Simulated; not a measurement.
How long does MP2 take for CH2AlFO?

CH2AlFO has 6 atoms, and is taken here as neutral and with spin multiplicity 1. A run at the MP2/def2-SVP level (70 basis functions) finished in 0.34 s, on 1 thread of an AMD EPYC 9R45 (Zen 5). Every run below took under ten seconds.

Neighbour distances include: Al–F 1.65 Å, Al–O 1.77 Å, C–O 1.30 Å, Al–H 1.56 Å. Single points, computed with an electronic-structure code. Settings: def2-SVP (70 functions). Each run used 1 thread of an AMD EPYC 9R45 (Zen 5).

Method   Energy (hartree)  Correlation energy (hartree)  Wall time  Notes
PBE      −456.18128        –                             0.56 s
r²SCAN   −456.41371        –                             1.2 s
HF       −455.00861        –                             0.26 s
B3LYP    −456.57095        –                             0.76 s
PBE0-D4  −456.20752        –                             0.83 s
ωB97M-V  −456.47139        –                             3.6 s
MP2      −455.54758        −0.53898                      0.34 s     8 frozen orbitals

At the same numerical settings on the same kind of machine, ωB97M-V took about 3.1 times as long as r²SCAN. No ratio to r²SCAN is drawn for B3LYP, PBE0-D4 or MP2, because of a very short run.

The MP2 run was launched with:
    dft run run.yaml --threads 1 --pin off --max-ram 3480MiB --events-out events.jsonl --progress --plain --runs-dir runs

Times are wall-clock times, each measured once on a host shared with other jobs, which makes it rough. The times of the program are those of a development build of December 2026. Unless noted, its times include a search for a lower state from other starts. Results belong to these settings; their convergence is not shown here.
